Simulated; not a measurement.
# Timings for C5H9N3: HF and r²SCAN

C5H9N3 (SMILES CNc1cnn(C)c1) has 17 atoms, and is taken here as neutral and with spin multiplicity 1. A run at the r²SCAN-D4/def2-SVP level (157 basis functions) needed 0.68 s, on 4 threads of an AMD EPYC 9R45 (Zen 5).

Neighbour distances include: N–N 1.32 Å, C–N 1.32 to 1.44 Å, C–C 1.38 to 1.41 Å, N–H 1.01 Å. Single points, computed with an electronic-structure code. Each run used 4 threads of an AMD EPYC 9R45 (Zen 5).

| Method | Basis | Energy (hartree) | Wall time | Notes |
| --- | --- | --- | --- | --- |
| r²SCAN-D4 | def2-SVP (157 functions) | −359.70108 | 0.68 s | no search from other starts |
| HF | STO-3G (49 functions) | −353.44275 | 0.12 s |  |

No cost ratio is given, since the runs differ in settings.

The r²SCAN-D4/def2-SVP run was launched with `dft run input.yaml --threads 4 --pin off --max-ram 7830MiB --events-out events.jsonl --progress --plain --runs-dir runs`.

Times are wall-clock times, each measured once on a host shared with other jobs, which makes it rough. The program was a development build of December 2026, and later builds may differ in speed. Unless noted, its times include a search for a lower state from other starts. The results hold for the settings shown, and need not be converged.
